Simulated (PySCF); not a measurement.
# The cost of calculations on TmH4

TmH4 has 5 atoms, and is taken here with a charge of −1 and with spin multiplicity 1. A run at the TPSSh level (53 basis functions) took 2.0 s in PySCF, on 2 threads of an Intel Xeon Platinum 8488C (Sapphire Rapids), building on an earlier run. Every run below took under ten seconds.

Neighbour distances: Tm–H 2.06 Å. Single points with forces, computed with PySCF 2.14.0. Settings: Tm lcecp-1-SVP with ECP58, H def2-SVP (53 functions); density fitting; 12 f electrons in the core, outside the multiplicity; started from an earlier run. Hardware for each run: 2 threads of an Intel Xeon Platinum 8488C (Sapphire Rapids).

| Method | Energy (hartree) | HOMO–LUMO gap (eV) | Wall time |
| --- | --- | --- | --- |
| BP86 | −41.25699 | 4.24 | 1.5 s |
| TPSSh | −41.20081 | 5.51 | 2.0 s |

No cost ratio is given, because of a start from an earlier run.

The TPSSh run was launched with `OMP_NUM_THREADS=2 python run.py`.

Each time is the wall time of a single run on a host shared with other jobs, which makes it rough. The results hold for the settings shown, and need not be converged.
